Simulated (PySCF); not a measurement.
How long does PBE0 take for C5H11NO?

C5H11NO (SMILES CN1CCOCC1) has 18 atoms, and is taken here as neutral and with spin multiplicity 1. An NMR calculation at the PBE0/pcSseg-2 level (406 basis functions) finished in 3.4 min in PySCF, on 2 threads of an Intel Xeon at 2.5 GHz. Every run below took under ten minutes.

Neighbour distances: C–O 1.41 Å, C–N 1.44 to 1.45 Å, C–C 1.51 Å, C–H 1.09 to 1.11 Å. NMR calculations, computed with PySCF 2.14.0 (with in-house routines). Settings: pcSseg-2 (406 functions); density fitting. Each one ran with 2 threads of an Intel Xeon at 2.5 GHz.

Method   Mean C shielding (ppm)  Mean H shielding (ppm)  HOMO–LUMO gap (eV)  Wall time  Notes
KT3      120.9                   28.84                   5.07                3.4 min
B97-2    123.5                   28.91                   6.88                4.3 min
PBE0     123.7                   28.80                   7.10                3.4 min    also field gradients
ωB97X-D  124.1                   28.93                   10.62               4.8 min

On like hardware and at like settings, ωB97X-D took about 1.4 times as long as KT3. No ratio to KT3 is drawn for PBE0, since the runs differ in settings.

Times are wall-clock times, each measured once on a host shared with other jobs, which makes it rough. The results hold for the settings shown, and need not be converged.
